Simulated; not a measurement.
# How long does CCSD(T) take for WH2O2Cl2F2?

WH2O2Cl2F2 has 9 atoms, and is taken here as neutral and with spin multiplicity 1. A run at the CCSD(T)/def2-SVP level (134 basis functions) needed 83 s, on 2 threads of an Arm Neoverse V1. Every run below took under five minutes.

Neighbour distances include: W–Cl 2.33 Å, W–F 1.89 to 2.52 Å, W–O 1.67 to 1.85 Å, F–H 0.93 Å. Single points, run with an electronic-structure code. Settings: core potential. Each run used 2 threads of an Arm Neoverse V1.

| Method | Basis | Energy (hartree) | Correlation energy (hartree) | HOMO–LUMO gap (eV) | Dipole (D) | Wall time | Notes |
| --- | --- | --- | --- | --- | --- | --- | --- |
| PBE0 | def2-SVPD (197 functions) | −1337.88970 | – | 5.21 | 3.26 | 13 s | also forces |
| MP2 | def2-TZVPP (292 functions) | −1337.45979 | −1.90591 | – | – | 16 s | 14 frozen orbitals |
| CCSD(T) | def2-SVP (134 functions) | −1336.20626 | −1.45150 | – | – | 83 s | 14 frozen orbitals |

No ratio to PBE0/def2-SVPD is drawn for MP2/def2-TZVPP or CCSD(T)/def2-SVP, since the runs differ in settings.

The CCSD(T)/def2-SVP run was launched with `dft run input.yaml --threads 2 --pin off --max-ram 6090MiB --events-out events.jsonl --progress --plain --runs-dir runs`.

Each time is the wall time of a single run on a shared host, where other jobs can slow it. The program was a development build of December 2026, and later builds may differ in speed. Unless noted, its times include a search for a lower state from other starts. The results hold for the settings shown, and need not be converged.
